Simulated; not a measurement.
# How long does CCSD(T) take for C5H11F3Zr?

C5H11F3Zr (SMILES CC(C)(C)[CH2][Zr]([F])([F])[F]) has 20 atoms, and is taken here as neutral and with spin multiplicity 1. A run at the CCSD(T)/def2-TZVPP level (458 basis functions) took 73 s, on one NVIDIA H100 GPU and 4 threads of an AMD EPYC 7R13 (Zen 3). Every run below took under five minutes.

Neighbour distances: Zr–F 1.90 Å, Zr–C 2.21 Å, C–C 1.53 to 1.54 Å, C–H 1.09 to 1.10 Å. Single points, run with an electronic-structure code. Settings: core potential. Hardware for each run: one NVIDIA H100 GPU and 4 threads of an AMD EPYC 7R13 (Zen 3).

| Method | Basis | Energy (hartree) | Correlation energy (hartree) | HOMO–LUMO gap (eV) | Dipole (D) | Wall time | Notes |
| --- | --- | --- | --- | --- | --- | --- | --- |
| LDA | def2-TZVPP (458 functions) | −540.34607 | – | 4.14 | – | 4.0 s |  |
| revPBE-D4 | def2-TZVPP (458 functions) | −544.14594 | – | 4.32 | – | 4.6 s |  |
| B97M-V | def2-TZVPP (458 functions) | −544.13968 | – | 4.86 | – | 7.0 s |  |
| r²SCAN-D4 | def2-TZVPP (458 functions) | −544.01244 | – | 4.73 | 1.73 | 6.0 s | also forces |
| HSE06-D4 | def2-TZVPP (458 functions) | −543.66601 | – | 5.71 | – | 5.5 s |  |
| LC-ωPBE | def2-TZVPP (458 functions) | −543.96016 | – | 11.58 | – | 4.4 s |  |
| PBE0-D4 | def2-TZVPP (458 functions) | −543.69301 | – | 6.49 | – | 4.6 s |  |
| B2PLYP | def2-TZVPP (458 functions) | −543.79278 | – | – | – | 5.5 s | 8 frozen orbitals |
| MP2 | def2-QZVPP (867 functions) | −543.26309 | −2.17048 | – | – | 13 s | 8 frozen orbitals |
| RPA@PBE | def2-TZVPP (458 functions) | −544.06120 | −3.12165 | – | – | 5.5 s | 8 frozen orbitals |
| CCSD(T) | def2-TZVPP (458 functions) | −543.17808 | −2.11298 | – | – | 73 s | 8 frozen orbitals |

No ratio to LDA/def2-TZVPP is drawn for the higher levels, because of different settings or a GPU on a shared host.

The CCSD(T)/def2-TZVPP run was launched with `dft run in.yaml --threads 4 --pin off --events-out ev --progress --plain --max-ram 46080MiB --backend cuda --devices 0, --max-vram 37GiB`.

Times are wall-clock times, each measured once on a shared host, where other jobs can slow it. Other jobs may have used the GPU too. The program was a development build of December 2026, and later builds may differ in speed. Unless noted, its times include a search for a lower state from other starts. Results belong to these settings; their convergence is not shown here.
